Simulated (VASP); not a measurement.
# MgGeI3 at 2 levels of theory: results, times and hardware

The system is a crystal of composition MgGeI3. A run at the r²SCAN level (5 atoms, 6×6×6 k mesh) needed 8.9 min in VASP, with 1 MPI rank on an AMD EPYC (Zen 5). Every run below took under ten minutes.

Cell: 5 atoms, space group R3m, edges of 5.610 Å, angles of 88.6°, 35.28 Å³ per atom. Single points with forces and stress, run with VASP 6.6.1. Settings: no spin polarisation.

| Method | Basis | k mesh | Gap (eV) | Pressure (GPa) | Largest force (eV/Å) | Wall time | Hardware | Notes |
| --- | --- | --- | --- | --- | --- | --- | --- | --- |
| revPBE | PAW (Ge_d, I, Mg), 520 eV | 3×3×3 | none | 4.3 | 1.652 | 32 s | 1 MPI rank, AMD EPYC 7R13 (Zen 3) | also fields on a grid |
| r²SCAN | PAW (Ge_d, I, Mg), 660 eV | 6×6×6 | none | 3.8 | 1.067 | 8.9 min | 1 MPI rank, AMD EPYC (Zen 5) |  |

No cost ratio is given, since the runs differ in hardware and settings. The forces show that the atoms are well away from equilibrium. The time of r²SCAN includes a first step with PBE, which took 2.0 min.

Each step of the r²SCAN run was launched with `mpirun -np 1 vasp_std > vasp.out`.

Each time is the wall time of a single run on a shared host, where other jobs can slow it. Results belong to these settings; their convergence is not shown here.
